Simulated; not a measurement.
Ga2H2F4 at 11 levels of theory: results, times and hardware

Ga2H2F4 has 8 atoms, and is taken here as neutral and with spin multiplicity 1. A run at the CCSD(T)/def2-TZVPP level (248 basis functions) finished in 9.1 min, on 4 threads of an Arm Neoverse V2. Every run below took under ten minutes.

Neighbour distances: Ga–Ga 2.96 Å, Ga–F 1.74 to 1.92 Å, Ga–H 1.53 Å. Single points, computed with an electronic-structure code. Each run used 4 threads of an Arm Neoverse V2.

Method      Basis                       Energy (hartree)  Correlation energy (hartree)  HOMO–LUMO gap (eV)  Dipole (D)  Wall time  Notes
LDA         def2-TZVPP (248 functions)  −4242.08882       –                             6.77                –           1.7 s
revPBE-D4   def2-TZVPP (248 functions)  −4250.26735       –                             6.95                –           3.0 s
B97M-V      def2-TZVPP (248 functions)  −4249.80715       –                             7.55                –           12 s
r²SCAN-D4   def2-TZVPP (248 functions)  −4250.51175       –                             7.71                3.84        8.0 s      also forces
HSE06-D4    def2-TZVPP (248 functions)  −4249.78217       –                             8.82                –           6.0 s
PBE0-D4     def2-TZVPP (248 functions)  −4249.79955       –                             9.61                –           5.5 s
r²SCAN0-D4  def2-TZVPP (248 functions)  −4250.40319       –                             10.14               –           8.5 s
B2PLYP      def2-TZVPP (248 functions)  −4249.75677       –                             –                   –           9.0 s      22 frozen orbitals
MP2         def2-QZVPP (466 functions)  −4247.98306       −2.05070                      –                   –           35 s       22 frozen orbitals
RPA@PBE     def2-TZVPP (248 functions)  −4247.89104       −2.18435                      –                   –           7.5 s      22 frozen orbitals
CCSD(T)     def2-TZVPP (248 functions)  −4247.33145       −1.50023                      –                   –           9.1 min    22 frozen orbitals

With matching settings and hardware, B2PLYP/def2-TZVPP took about 5.3 times as long as LDA/def2-TZVPP, RPA@PBE/def2-TZVPP about 4.4 times and CCSD(T)/def2-TZVPP about 320 times. No ratio to LDA/def2-TZVPP is drawn for r²SCAN-D4/def2-TZVPP or MP2/def2-QZVPP, since the runs differ in settings.

The CCSD(T)/def2-TZVPP run was launched with:
    dft run in.yaml --threads 4 --pin off --events-out ev --progress --plain --max-ram 11315MiB

Each time is the wall time of a single run on a host shared with other jobs, which makes it rough. The program was a development build of December 2026, and later builds may differ in speed. Unless noted, its times include a search for a lower state from other starts. Results belong to these settings; their convergence is not shown here.
